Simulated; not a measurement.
How long does CCSDT(Q) take for CFS?

CFS has 3 atoms, and is taken here with a charge of +1 and with spin multiplicity 3, which need not be its ground state. A run at the CCSDT(Q)/cc-pVDZ level (46 basis functions) took 3.1 min, on 1 thread of an AMD EPYC.

Neighbour distances: C–S 1.57 Å, C–F 1.30 Å. Single points, computed with an electronic-structure code. Settings: cc-pVDZ (46 functions); unrestricted. Each run used 1 thread of an AMD EPYC.

Method    Energy (hartree)  Correlation energy (hartree)  Wall time  Notes
LDA       −533.27885        –                             2.3 s
PBE       −535.34116        –                             4.4 s
r²SCAN    −535.55831        –                             13 s       also forces
HF        −534.38991        –                             3.1 s
B3LYP     −535.65763        –                             4.2 s
HSE06     −535.35214        –                             4.9 s
ωB97M-V   −535.58458        –                             17 s       also forces
B2PLYP    −535.39899        –                             6.5 s      7 frozen orbitals
MP2       −534.77449        −0.38457                      6.5 s      7 frozen orbitals
RPA@PBE   −534.98012        −0.63165                      9.0 s      7 frozen orbitals
CCSD(T)   −534.81546        −0.42555                      26 s       7 frozen orbitals; also forces
CCSDT(Q)  −534.81898        −0.42906                      3.1 min    7 frozen orbitals

No ratio to PBE is drawn for the higher levels, because of different settings or searches for a lower state. CCSDT(Q) lies 3.52 millihartree below CCSD(T).

The CCSDT(Q) run was launched with:
    dft run in.yaml --threads 1 --pin off --events-out ev --progress --plain --max-ram 2393MiB

Each time is the wall time of a single run on a host shared with other jobs, which makes it rough. The program was a development build of December 2026, and later builds may differ in speed. Unless noted, its times include a search for a lower state from other starts. The results hold for the settings shown, and need not be converged.
